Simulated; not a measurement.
# What BLYP and CCSD(T) cost for C4H7NO

C4H7NO has 13 atoms, and is taken here as neutral and with spin multiplicity 1. A run at the CCSD(T)/def2-TZVPP level (284 basis functions) took 7.1 min, on 4 threads of an Arm Neoverse V1. Every run below took under ten minutes.

Neighbour distances: C–O 1.35 to 1.50 Å, C–N 1.28 to 1.48 Å, C–C 1.50 to 1.86 Å, C–H 1.09 Å. Single points, run with an electronic-structure code. Each run used 4 threads of an Arm Neoverse V1.

| Method | Basis | Energy (hartree) | Correlation energy (hartree) | HOMO–LUMO gap (eV) | Dipole (D) | Wall time | Notes |
| --- | --- | --- | --- | --- | --- | --- | --- |
| BLYP-D4 | def2-TZVPP (284 functions) | −286.60224 | – | 5.54 | – | 2.8 s |  |
| revPBE-D4 | def2-TZVPP (284 functions) | −286.63668 | – | 5.60 | – | 3.0 s |  |
| B97M-V | def2-TZVPP (284 functions) | −286.66206 | – | 6.16 | – | 14 s |  |
| r²SCAN-D4 | def2-TZVPP (284 functions) | −286.52808 | – | 6.06 | 1.24 | 7.0 s | also forces |
| HSE06-D4 | def2-TZVPP (284 functions) | −286.34636 | – | 7.22 | – | 5.5 s |  |
| LC-ωPBE | def2-TZVPP (284 functions) | −286.50651 | – | 13.23 | – | 3.5 s |  |
| PBE0-D4 | def2-TZVPP (284 functions) | −286.36231 | – | 8.02 | – | 4.9 s |  |
| B2PLYP | def2-TZVPP (284 functions) | −286.45137 | – | – | – | 9.5 s | 6 frozen orbitals |
| MP2 | def2-QZVPP (552 functions) | −286.11586 | −1.17709 | – | – | 50 s | 6 frozen orbitals |
| RPA@PBE | def2-TZVPP (284 functions) | −286.61797 | −1.75718 | – | – | 8.5 s | 6 frozen orbitals |
| CCSD(T) | def2-TZVPP (284 functions) | −286.11033 | −1.18462 | – | – | 7.1 min | 6 frozen orbitals |

With matching settings and hardware, B2PLYP/def2-TZVPP took about 3.4 times as long as BLYP-D4/def2-TZVPP, RPA@PBE/def2-TZVPP about 3.1 times and CCSD(T)/def2-TZVPP about 160 times. No ratio to BLYP-D4/def2-TZVPP is drawn for r²SCAN-D4/def2-TZVPP or MP2/def2-QZVPP, since the runs differ in settings.

The CCSD(T)/def2-TZVPP run was launched with `dft run in.yaml --threads 4 --pin off --events-out ev --progress --plain --max-ram 10444MiB`.

Each time is the wall time of a single run on a host shared with other jobs, which makes it rough. The program was a development build of December 2026, and later builds may differ in speed. Unless noted, its times include a search for a lower state from other starts. Results belong to these settings; their convergence is not shown here.
